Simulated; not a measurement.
# CH4SSi: results and run times by method

CH4SSi has 7 atoms, and is taken here as neutral and with spin multiplicity 1. A run at the CCSD(T)/def2-TZVPP level (171 basis functions) finished in 17 s, on 2 threads of an AMD EPYC 7B13 (Zen 3). Every run below took under a minute.

Neighbour distances include: Si–S 2.11 Å, Si–C 1.69 Å, S–H 1.34 Å, Si–H 1.48 Å. Single points, computed with an electronic-structure code. Settings: def2-TZVPP (171 functions). Hardware for each run: 2 threads of an AMD EPYC 7B13 (Zen 3).
- PBE-D4: 1.3 s; energy −727.83573 hartree
- r²SCAN-D4: 2.5 s; energy −728.12980 hartree
- B3LYP-D4: 1.9 s; energy −728.25883 hartree
- PBE0-D4: 2.0 s; energy −727.89902 hartree, HOMO–LUMO gap 5.39 eV
- ωB97M-V: 5.5 s; energy −728.13737 hartree
- CCSD(T) (11 frozen orbitals): 17 s; energy −727.19685 hartree, correlation energy −0.53010 hartree

With matching settings and hardware, r²SCAN-D4 took about 2.0 times as long as PBE-D4, ωB97M-V about 4.4 times and CCSD(T) about 14 times.

The CCSD(T) run was launched with `dft run in.yaml --threads 2 --pin off --events-out ev --progress --plain --max-ram 4352MiB`.

Each time is the wall time of a single run on a host shared with other jobs, which makes it rough. The times of the program are those of a development build of December 2026. Unless noted, its times include a search for a lower state from other starts. The results hold for the settings shown, and need not be converged.
